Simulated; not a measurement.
# Timings for C2F2O2: PBE, MP2 and more

C2F2O2 (SMILES F[C]F.O=C=O) has 6 atoms, and is taken here as neutral and with spin multiplicity 1. A run at the MP2/aug-cc-pVDZ level (138 basis functions) needed 9.3 s, on 1 thread of an Intel Xeon at 2.5 GHz (Skylake/Cascade Lake).

Neighbour distances: C–F 1.30 Å, C–O 1.14 Å. No bond of normal length joins CO2 and CF2, which come within 3.07 Å. Single points, run with an electronic-structure code. Settings: aug-cc-pVDZ (138 functions). Hardware for each run: 1 thread of an Intel Xeon at 2.5 GHz (Skylake/Cascade Lake).

| Method | Energy (hartree) | Correlation energy (hartree) | Wall time | Notes |
| --- | --- | --- | --- | --- |
| BLYP | −426.30450 | – | 8.7 s |  |
| PBE | −425.92341 | – | 5.7 s |  |
| B97M-V | −426.23616 | – | 22 s |  |
| HF | −424.35421 | – | 4.5 s |  |
| CAM-B3LYP-D4 | −426.21537 | – | 12 s |  |
| r²SCANh-D3(BJ) | −426.12110 | – | 11 s |  |
| ωB97X-V | −426.20711 | – | 25 s |  |
| B2PLYP | −426.02867 | – | 18 s | 6 frozen orbitals |
| MP2 | −425.37542 | −1.02118 | 9.3 s | 6 frozen orbitals |

At the same numerical settings on the same kind of machine, B97M-V took about 3.8 times as long as PBE, r²SCANh-D3(BJ) about 2.0 times and B2PLYP about 3.1 times. No ratio to PBE is drawn for CAM-B3LYP-D4, ωB97X-V or MP2, because of different settings or possibly different loads on the hosts.

The MP2 run was launched with `dft run in.yaml --threads 1 --pin off --max-ram 2610MiB --events-out events.jsonl --progress --plain --runs-dir runs`.

Times are wall-clock times, each measured once on a shared host, where other jobs can slow it. The program was a development build of December 2026, and later builds may differ in speed. Unless noted, its times include a search for a lower state from other starts. Results belong to these settings; their convergence is not shown here.
